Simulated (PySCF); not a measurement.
# C6H8O: results and run times by method

C6H8O (SMILES CCCc1cc1=O) has 15 atoms, and is taken here as neutral and with spin multiplicity 1. An NMR calculation at the PBE0/6-311+G(2d,p) level (237 basis functions) needed 23 s in PySCF, on 1 thread of an Intel Xeon Platinum 8488C (Sapphire Rapids).

Neighbour distances: C–O 1.19 Å, C–C 1.36 to 1.53 Å, C–H 1.07 to 1.10 Å. NMR calculations, computed with PySCF 2.14.0 (with in-house routines). Settings: density fitting.

| Method | Basis | Mean C shielding (ppm) | Mean H shielding (ppm) | HOMO–LUMO gap (eV) | Wall time | Hardware |
| --- | --- | --- | --- | --- | --- | --- |
| B97-2 | MINI (43 functions) | 146.5 | 27.81 | 5.36 | 2.9 s | 1 thread, Arm Neoverse V2 |
| PBE0 | 6-311+G(2d,p) (237 functions) | 95.1 | 29.31 | 5.80 | 23 s | 1 thread, Intel Xeon Platinum 8488C (Sapphire Rapids) |

No cost ratio is given, since the runs differ in hardware and settings.

Times are wall-clock times, each measured once on a shared host, where other jobs can slow it. The results hold for the settings shown, and need not be converged.
